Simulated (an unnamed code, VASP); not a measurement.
# Mg4Ga5Al3O16: results and run times by method

The system is a periodic cell of composition Mg4Ga5Al3O16. A run at the HSE06 level (56 atoms, 1×1×1 k mesh) needed 6.2 min in VASP, on one NVIDIA H100 GPU and 1 MPI rank on an AMD EPYC 7R13 (Zen 3).

Cell: 56 atoms, space group P1, edges of 8.266 Å, angles of 90°, 10.09 Å³ per atom. Single points with forces and stress, computed with VASP 6.6.1. Settings: a 1×1×1 k mesh; no spin polarisation.

| Method | Basis | Gap (eV) | Pressure (GPa) | Largest force (eV/Å) | Wall time | Hardware | Notes |
| --- | --- | --- | --- | --- | --- | --- | --- |
| r²SCAN | PAW (Al, Ga_d, Mg, O), 660 eV | 4.56 | −1.5 | 0.090 | 12 min | 1 MPI rank, AMD EPYC (Zen 5) |  |
| HSE06 | PAW (Al, Ga_d, Mg, O), 520 eV | 5.62 | −1.8 | 0.137 | 6.2 min | 1 × NVIDIA H100 + 1 MPI rank, AMD EPYC 7R13 (Zen 3) | PRECFOCK = Fast; also fields on a grid |

No cost ratio is given, since the runs differ in hardware and settings. The times of r²SCAN and HSE06 include a first step with PBE, which took 3.6 min and 1.9 min.

Starting cell: 56 atoms, space group P1, edges of 8.263 Å, angles of 90°, 10.08 Å³ per atom. Relaxation of the atoms and part of the cell, computed with the unnamed code. Further output: populations. Settings: plane waves to 420 eV with PAW; a 1×1×1 shifted k mesh; no spin polarisation; symmetry off; PBEsol. Result: relaxed volume 10.09 Å³/atom, gap 4.83 eV.

Each step of the HSE06 run was launched with `mpirun -np 1 vasp_gam > vasp.out`.

Each time is the wall time of a single run on a host shared with other jobs, which makes it rough. Other jobs may have used the GPU too. The unnamed code was a development build of December 2026. Gaps are read on the k mesh, which can miss the band edges. The 1×1×1 mesh is coarse, and a denser one would cost more. The results hold for the settings shown, and need not be converged.
